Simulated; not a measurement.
C4H6BFO2 at 2 levels of theory: results, times and hardware

C4H6BFO2 (SMILES FCC1=CO[BH2-][O+]=C1) has 14 atoms, and is taken here as neutral and with spin multiplicity 1. A run at the r²SCAN-D4/def2-SVP level (142 basis functions) needed 1.9 s, on 4 threads of an Arm Neoverse V1. Every run below took under ten seconds.

Neighbour distances include: C–F 1.38 Å, C–O 1.25 Å, B–O 1.54 to 1.55 Å, C–C 1.40 to 1.49 Å. Single points, run with an electronic-structure code. Hardware for each run: 4 threads of an Arm Neoverse V1.

Method     Basis                     Energy (hartree)  Wall time  Notes
r²SCAN-D4  def2-SVP (142 functions)  −430.64065        1.9 s      no search from other starts
HF         STO-3G (46 functions)     −423.23228        0.20 s

No cost ratio is given, since the runs differ in settings.

The r²SCAN-D4/def2-SVP run was launched with:
    dft run input.yaml --threads 4 --pin off --max-ram 7830MiB --events-out events.jsonl --progress --plain --runs-dir runs

Each time is the wall time of a single run on a shared host, where other jobs can slow it. The times of the program are those of a development build of December 2026. Unless noted, its times include a search for a lower state from other starts. The results hold for the settings shown, and need not be converged.
